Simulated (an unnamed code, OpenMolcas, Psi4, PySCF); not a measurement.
# The cost of calculations on S2F2

S2F2 has 4 atoms, and is taken here with a charge of −1 and with spin multiplicity 2. A run at the CCSD(T)/def2-SVPD level (100 basis functions) needed 99 s in the unnamed code, on 1 thread of an Arm Neoverse V2.

Neighbour distances: S–S 1.86 Å, S–F 1.61 Å. Single points, computed with the unnamed code. Settings: unrestricted.

| Method | Basis | Energy (hartree) | Correlation energy (hartree) | Wall time | Hardware | Notes |
| --- | --- | --- | --- | --- | --- | --- |
| PBE | def2-SVPD (100 functions) | −995.13564 | – | 14 s | 1 thread, Arm Neoverse V2 |  |
| SVWN5 | def2-SVPD (100 functions) | −991.69086 | – | 7.2 s | 1 thread, Arm Neoverse V2 |  |
| r²SCAN | def2-SVPD (100 functions) | −995.51426 | – | 29 s | 1 thread, Arm Neoverse V2 |  |
| HF | def2-SVPD (100 functions) | −993.45177 | – | 6.3 s | 1 thread, Arm Neoverse V2 |  |
| B3LYP | def2-SVPD (100 functions) | −995.67583 | – | 13 s | 1 thread, Arm Neoverse V2 |  |
| HSE06 | def2-SVPD (100 functions) | −995.16051 | – | 14 s | 1 thread, Arm Neoverse V2 |  |
| PBE0 | def2-SVPD (100 functions) | −995.18239 | – | 14 s | 1 thread, Arm Neoverse V2 |  |
| PBE-QIDH | def2-SVPD (100 functions) | −994.90711 | – | 21 s | 1 thread, Arm Neoverse V2 | 12 frozen orbitals |
| MP2 | def2-SVPD (100 functions) | −994.13946 | −0.68769 | 5.4 s | 1 thread, Arm Neoverse V2 | 12 frozen orbitals |
| RPA@PBE | def2-SVPD (100 functions) | −994.44124 | −1.04364 | 24 s | 1 thread, Arm Neoverse V2 | 12 frozen orbitals |
| CCSD(T) | def2-SVPD (100 functions) | −994.18206 | −0.73029 | 99 s | 1 thread, Arm Neoverse V2 | 12 frozen orbitals |
| CCSDT | STO-3G (28 functions) | −982.06014 | −0.07813 | 1.4 s | 1 thread, Arm Neoverse V1 | 12 frozen orbitals |
| CCSDT(Q) | STO-3G (28 functions) | −982.06022 | −0.07821 | 2.3 s | 1 thread, Arm Neoverse V1 | 12 frozen orbitals |
| full CI | STO-3G (28 functions) | −982.06021 | – | 0.72 s | 1 thread, Arm Neoverse V1 | 12 frozen orbitals |

No ratio to PBE/def2-SVPD is drawn for the higher levels, because of different hardware or settings or searches for a lower state. The highest filled level lies above zero in at least one run, where the extra charge is then held only by the finite basis. MP2/def2-SVPD gives 94 % of the correlation energy of CCSD(T)/def2-SVPD.

The geometry is the same as above. Single points, run with Psi4 1.11. Settings: def2-SVPD (100 functions); unrestricted.

| Method | Energy (hartree) | Correlation energy (hartree) | Notes |
| --- | --- | --- | --- |
| PBE | −995.13564 | – |  |
| r²SCAN | −995.51431 | – | also forces |
| HF | −993.45177 | – |  |
| PBE0 | −995.18239 | – |  |
| B2PLYP | −995.22575 | – | 12 frozen orbitals; density fitting for correlation |
| MP2 | −994.13946 | −0.68769 | 12 frozen orbitals |
| MP3 | −994.14651 | −0.69474 | 12 frozen orbitals |
| CCSD | −994.15810 | −0.70634 | 12 frozen orbitals |

The highest filled level lies above zero in at least one run, where the extra charge is then held only by the finite basis. MP2 gives 97 % of the correlation energy of CCSD.

The geometry is the same as above. Single points, run with PySCF 2.14.0. Settings: def2-SVPD (100 functions); unrestricted. Each one ran with 1 thread of an Arm Neoverse V2.

| Method | Energy (hartree) | Correlation energy (hartree) | Notes |
| --- | --- | --- | --- |
| PBE | −995.13564 | – |  |
| r²SCAN | −995.51426 | – |  |
| B3LYP | −995.67583 | – |  |
| B2PLYP | −995.22564 | – | 12 frozen orbitals |
| CCSD(T) | −994.18206 | −0.73029 | 12 frozen orbitals |

The highest filled level lies above zero in at least one run, where the extra charge is then held only by the finite basis.

The geometry is the same as above. Single points, computed with OpenMolcas 26.06.

| Method | Basis | Energy (hartree) | Notes |
| --- | --- | --- | --- |
| PBE | def2-SVPD (100 functions) | −995.13564 | unrestricted |
| r²SCAN | def2-SVPD (100 functions) | −995.51423 | unrestricted |
| HF | def2-SVPD (100 functions) | −993.45177 | unrestricted |
| B3LYP | def2-SVPD (100 functions) | −995.67583 | unrestricted |
| CCSD(T) | pcseg-1 (64 functions) | −994.37349 | 12 frozen orbitals; restricted open-shell |

The highest filled level lies above zero in at least one run, where the extra charge is then held only by the finite basis.

The CCSD(T)/def2-SVPD (unnamed code) run was launched with `dft run run.yaml --threads 1 --pin off --max-ram 3480MiB --events-out events.jsonl --progress --plain --runs-dir runs`.

Times are wall-clock times, each measured once on a shared host, where other jobs can slow it. The times of the unnamed code are those of a development build of December 2026. Unless noted, its times include a search for a lower state from other starts. Results belong to these settings; their convergence is not shown here.
